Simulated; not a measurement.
# The cost of calculations on C8H8O5Os

C8H8O5Os (SMILES [O+]#[C][Os-5]([C]#[O+])([C]#[O+])([C]#[O+])[O+]1CCCC1) has 22 atoms, and is taken here as neutral and with spin multiplicity 1. A run at the CCSD(T)/def2-TZVPP level (571 basis functions) took 2.0 min, on one NVIDIA H100 GPU and 11 threads of an AMD EPYC 7R13 (Zen 3).

Neighbour distances include: Os–O 2.41 Å, Os–C 1.89 to 1.96 Å, C–O 1.14 to 1.43 Å, C–C 1.52 to 1.54 Å. Single points, run with an electronic-structure code. Settings: core potential. Each one ran with one NVIDIA H100 GPU and 11 threads of an AMD EPYC 7R13 (Zen 3).

| Method | Basis | Energy (hartree) | Correlation energy (hartree) | HOMO–LUMO gap (eV) | Dipole (D) | Wall time | Notes |
| --- | --- | --- | --- | --- | --- | --- | --- |
| BLYP-D4 | def2-TZVPP (571 functions) | −776.75698 | – | 2.01 | – | 5.5 s |  |
| revPBE-D4 | def2-TZVPP (571 functions) | −776.84037 | – | 2.03 | – | 4.4 s |  |
| B97M-V | def2-TZVPP (571 functions) | −776.75486 | – | 2.21 | – | 8.0 s |  |
| r²SCAN-D4 | def2-TZVPP (571 functions) | −776.57789 | – | 2.26 | 6.19 | 5.5 s | also forces |
| HSE06-D4 | def2-TZVPP (571 functions) | −776.07519 | – | 3.05 | – | 4.6 s |  |
| PBE0-D4 | def2-TZVPP (571 functions) | −776.10926 | – | 3.81 | – | 4.6 s |  |
| ωB97X-V | def2-TZVPP (571 functions) | −776.60933 | – | 7.98 | – | 8.5 s |  |
| PBE-QIDH | def2-TZVPP (571 functions) | −775.88937 | – | – | – | 6.5 s | 13 frozen orbitals |
| MP2 | def2-QZVPP (1069 functions) | −775.46944 | −3.32333 | – | – | 9.0 s | 13 frozen orbitals |
| RPA@PBE | def2-TZVPP (571 functions) | −776.47269 | −4.54189 | – | – | 11 s | 13 frozen orbitals |
| CCSD(T) | def2-TZVPP (571 functions) | −775.28419 | −3.16831 | – | – | 2.0 min | 13 frozen orbitals |

No ratio to BLYP-D4/def2-TZVPP is drawn for the higher levels, because of different settings or a GPU on a shared host.

The CCSD(T)/def2-TZVPP run was launched with `dft run in.yaml --threads 11 --pin off --events-out ev --progress --plain --max-ram 174080MiB --backend cuda --devices 0, --max-vram 75GiB`.

Each time is the wall time of a single run on a host shared with other jobs, which makes it rough. The times of the program are those of a development build of December 2026. Unless noted, its times include a search for a lower state from other starts. Results belong to these settings; their convergence is not shown here.
